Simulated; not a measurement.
The cost of calculations on CH5OS

CH5OS (SMILES C[SH+]O) has 8 atoms, and is taken here with a charge of +1 and with spin multiplicity 1. A run at the CCSD(T)/def2-TZVPP level (174 basis functions) needed 29 s, on 2 threads of an Intel Xeon Platinum 8375C (Ice Lake).

Neighbour distances include: S–O 1.59 Å, C–S 1.77 Å, S–H 1.36 Å, O–H 0.97 Å. Single points, computed with an electronic-structure code. Settings: def2-TZVPP (174 functions). Each one ran with 2 threads of an Intel Xeon Platinum 8375C (Ice Lake).

Method     Energy (hartree)  Correlation energy (hartree)  HOMO–LUMO gap (eV)  Wall time  Notes
PBE-D4     −513.98284        –                             –                   1.9 s
r²SCAN-D4  −514.19656        –                             –                   2.9 s
B3LYP-D4   −514.31184        –                             –                   2.7 s
PBE0-D4    −514.02005        –                             8.49                2.6 s
ωB97M-V    −514.20933        –                             –                   6.5 s
CCSD(T)    −513.59409        −0.64828                      –                   29 s       7 frozen orbitals

At the same numerical settings on the same kind of machine, r²SCAN-D4 took about 1.5 times as long as PBE-D4, ωB97M-V about 3.4 times and CCSD(T) about 15 times.

The CCSD(T) run was launched with:
    dft run in.yaml --threads 2 --pin off --events-out ev --progress --plain --max-ram 4352MiB

Each time is the wall time of a single run on a shared host, where other jobs can slow it. The program was a development build of December 2026, and later builds may differ in speed. Unless noted, its times include a search for a lower state from other starts. The results hold for the settings shown, and need not be converged.
